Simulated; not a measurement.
# What PBE and CCSD(T) cost for Cu3

Cu3 has 3 atoms, and is taken here with a charge of −1 and with spin multiplicity 1. A run at the CCSD(T)/def2-TZVPPD level (201 basis functions) took 22 s, on 4 threads of an Arm Neoverse N1, building on an earlier run. Every run below took under a minute.

Neighbour distances: Cu–Cu 2.31 Å. Single points, run with an electronic-structure code. Settings: no search from other starts. Each run used 4 threads of an Arm Neoverse N1.

| Method | Basis | Energy (hartree) | Correlation energy (hartree) | HOMO–LUMO gap (eV) | Wall time | Notes |
| --- | --- | --- | --- | --- | --- | --- |
| PBE-D4 | def2-TZVPD (144 functions) | −4920.93543 | – | 1.78 | 2.1 s | started from an earlier run |
| revPBE-D4 | def2-TZVPD (144 functions) | −4921.36655 | – | 1.77 | 2.1 s | started from an earlier run |
| r²SCAN-D4 | def2-TZVPD (144 functions) | −4921.59844 | – | 2.00 | 5.5 s | started from an earlier run |
| HF | STO-3G (54 functions) | −4860.94619 | – | 5.86 | 3.6 s |  |
| LC-ωPBE | def2-TZVPD (144 functions) | −4920.96690 | – | 5.99 | 3.2 s | started from an earlier run |
| PBE0-D4 | def2-TZVPD (144 functions) | −4920.90132 | – | 2.83 | 4.5 s | started from an earlier run |
| ωB97M-V | def2-TZVPD (144 functions) | −4921.35272 | – | 5.60 | 13 s | started from an earlier run |
| B2GP-PLYP | 6-31G (81 functions) | −4919.15390 | – | – | 3.7 s | 15 frozen orbitals |
| MP2 | def2-TZVPD (144 functions) | −4918.12518 | −1.31708 | – | 3.5 s | 27 frozen orbitals; started from an earlier run |
| RPA@PBE | def2-TZVPD (144 functions) | −4918.30315 | −1.64267 | – | 6.0 s | 27 frozen orbitals; started from an earlier run |
| CCSD(T) | def2-TZVPPD (201 functions) | −4918.24644 | −1.43753 | – | 22 s | 27 frozen orbitals; started from an earlier run |

No ratio to PBE-D4/def2-TZVPD is drawn for the higher levels, because of different settings or a start from an earlier run. The highest filled level lies above zero in at least one run, where the extra charge is then held only by the finite basis.

The CCSD(T)/def2-TZVPPD run was launched with `dft run in.yaml --threads 4 --pin off --events-out ev --progress --plain --max-ram 3916MiB`.

Each time is the wall time of a single run on a host shared with other jobs, which makes it rough. The program was a development build of December 2026, and later builds may differ in speed. Results belong to these settings; their convergence is not shown here.
